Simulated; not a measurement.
# What HF and r²SCAN cost for C2H6BClMg

C2H6BClMg (SMILES CC[BH][Mg][Cl]) has 11 atoms, and is taken here as neutral and with spin multiplicity 1. A run at the r²SCAN-D4/def2-SVP level (108 basis functions) took 2.4 s, on 2 threads of an Arm Neoverse V1. Every run below took under ten seconds.

Neighbour distances include: Mg–Cl 2.15 Å, Mg–B 2.07 Å, C–C 1.53 Å, B–C 1.56 Å. Single points, run with an electronic-structure code. Each run used 2 threads of an Arm Neoverse V1.
- r²SCAN-D4 (def2-SVP, 108 functions; no search from other starts): 2.4 s; energy −764.56212 hartree
- HF (STO-3G, 39 functions): 0.16 s; energy −754.47217 hartree

No cost ratio is given, since the runs differ in settings.

The r²SCAN-D4/def2-SVP run was launched with `dft run input.yaml --threads 2 --pin off --max-ram 4350MiB --events-out events.jsonl --progress --plain --runs-dir runs`.

Times are wall-clock times, each measured once on a host shared with other jobs, which makes it rough. The program was a development build of December 2026, and later builds may differ in speed. Unless noted, its times include a search for a lower state from other starts. Results belong to these settings; their convergence is not shown here.
